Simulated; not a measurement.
# C5H6BBr: results and run times by method

C5H6BBr (SMILES C=C(C)C#CBBr) has 13 atoms, and is taken here as neutral and with spin multiplicity 1. A run at the CCSD(T)/def2-SVP level (146 basis functions) needed 38 s, on 4 threads of an Arm Neoverse V2. Every run below took under a minute.

Neighbour distances include: B–Br 1.93 Å, C–C 1.23 to 1.51 Å, B–C 1.50 Å, C–H 1.09 to 1.10 Å. Single points, computed with an electronic-structure code. Each run used 4 threads of an Arm Neoverse V2.

| Method | Basis | Energy (hartree) | Correlation energy (hartree) | Wall time | Notes |
| --- | --- | --- | --- | --- | --- |
| MP2 | def2-TZVPP (318 functions) | −2791.14229 | −1.16023 | 9.6 s | 15 frozen orbitals |
| CCSD(T) | def2-SVP (146 functions) | −2790.47960 | −1.05010 | 38 s | 15 frozen orbitals |

No ratio is drawn from the two times, since the runs differ in settings.

Another geometry was used too. Neighbour distances include: B–Br 1.88 Å, C–C 1.22 to 1.50 Å, B–C 1.49 Å, C–H 1.08 to 1.09 Å. Single point, run with an electronic-structure code. Settings: def2-SVP (146 functions); no search from other starts. r²SCAN-D4 took 1.9 s on 4 threads of an Arm Neoverse V2. Result: energy −2792.48857 hartree.

The CCSD(T)/def2-SVP run was launched with `dft run input.yaml --threads 4 --pin off --max-ram 7830MiB --events-out events.jsonl --progress --plain --runs-dir runs`.

Times are wall-clock times, each measured once on a host shared with other jobs, which makes it rough. The program was a development build of December 2026, and later builds may differ in speed. Unless noted, its times include a search for a lower state from other starts. The results hold for the settings shown, and need not be converged.
